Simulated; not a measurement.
# AlSi2PH6 at 2 levels of theory: results, times and hardware

AlSi2PH6 (SMILES [SiH2]=[P+]1[AlH2-][SiH2]1) has 10 atoms, and is taken here as neutral and with spin multiplicity 1. A run at the r²SCAN-D4/def2-SVP level (102 basis functions) finished in 1.1 s, on 2 threads of an Intel Xeon 6975P-C (Granite Rapids).

Neighbour distances include: Si–P 2.10 to 2.48 Å, Al–P 2.43 Å, Al–Si 2.44 Å, Si–H 1.46 to 1.49 Å. Single points, computed with an electronic-structure code. Hardware for each run: 2 threads of an Intel Xeon 6975P-C (Granite Rapids).

| Method | Basis | Energy (hartree) | HOMO–LUMO gap (eV) | Wall time | Notes |
| --- | --- | --- | --- | --- | --- |
| r²SCAN-D4 | def2-SVP (102 functions) | −1165.85097 | 2.26 | 1.1 s | no search from other starts |
| HF | STO-3G (42 functions) | −1150.51016 | – | 0.14 s |  |

No cost ratio is given, since the runs differ in settings.

The r²SCAN-D4/def2-SVP run was launched with `dft run input.yaml --threads 2 --pin off --max-ram 4350MiB --events-out events.jsonl --progress --plain --runs-dir runs`.

Times are wall-clock times, each measured once on a host shared with other jobs, which makes it rough. The program was a development build of December 2026, and later builds may differ in speed. Unless noted, its times include a search for a lower state from other starts. The results hold for the settings shown, and need not be converged.
